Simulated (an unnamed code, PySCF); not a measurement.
The cost of calculations on C5H4FN

C5H4FN (SMILES N#CC1CC=C1F) has 11 atoms, and is taken here as neutral and with spin multiplicity 1.

Neighbour distances: C–F 1.33 Å, C–N 1.14 Å, C–C 1.33 to 1.56 Å, C–H 1.07 to 1.09 Å. Single points, run with the unnamed code. Hardware for each run: 2 threads of an Arm Neoverse V1.

Method     Basis                     Energy (hartree)  Wall time  Notes
r²SCAN-D4  def2-SVP (118 functions)  −346.99949        2.5 s      no search from other starts
HF         STO-3G (39 functions)     −341.04762        0.20 s

No cost ratio is given, since the runs differ in settings.

Neighbour distances: C–F 1.33 Å, C–N 1.14 Å, C–C 1.33 to 1.56 Å, C–H 1.07 to 1.09 Å. TDDFT calculation with polarisability, computed with PySCF 2.14.0 (with in-house routines). Settings: def2-SVPD (175 functions); density fitting; PBE0 (6 singlets and 2 triplets). Result: lowest singlet excitation 6.99 eV, HOMO–LUMO gap 7.77 eV.

The r²SCAN-D4/def2-SVP run was launched with:
    dft run input.yaml --threads 2 --pin off --max-ram 4350MiB --events-out events.jsonl --progress --plain --runs-dir runs

Each time is the wall time of a single run on a shared host, where other jobs can slow it. The unnamed code was a development build of December 2026, and later builds may differ in speed. Unless noted, its times include a search for a lower state from other starts. Results belong to these settings; their convergence is not shown here.
